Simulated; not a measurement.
How long does r²SCAN take for MgVFeP4O14?

The system is a periodic cell of composition MgVFeP4O14. A run at the r²SCAN level (21 atoms, 5×4×3 k mesh) took 22 min, on 2 threads of an Intel Xeon at 2.5 GHz (Skylake/Cascade Lake).

Cell: 21 atoms, space group P1, edges of 5.017, 6.850 and 8.353 Å, angles of 90.4°, 90.3° and 109.2°, 12.91 Å³ per atom. Single points with forces, stress, populations, fields on a grid and field gradients, run with an electronic-structure code. Settings: a 5×4×3 k mesh; spin-polarised. Hardware for each run: 2 threads of an Intel Xeon at 2.5 GHz (Skylake/Cascade Lake).

Method  Basis        Gap (eV)  Pressure (GPa)  Largest force (eV/Å)  Net moment (μB)  Wall time  Notes
PBE+U   PAW, 420 eV  1.75      0.6             0.319                 3.00             18 min     U = 3 eV on Fe, 3.1 eV on V
r²SCAN  PAW, 500 eV  0.89      −5.2            –                     3.00             22 min

No cost ratio is given, since the runs differ in settings.

The r²SCAN run was launched with:
    dft run input.yaml --threads 2 --pin off --max-ram 5120MiB --backend cpu --events-out ev --progress --plain --runs-dir out

Each time is the wall time of a single run on a shared host, where other jobs can slow it. The program was a development build of December 2026, and later builds may differ in speed. With spin, its times can include a search for a lower state. Gaps are read on the k mesh, which can miss the band edges. Some runs may not have reached the lowest state. Results belong to these settings; their convergence is not shown here.
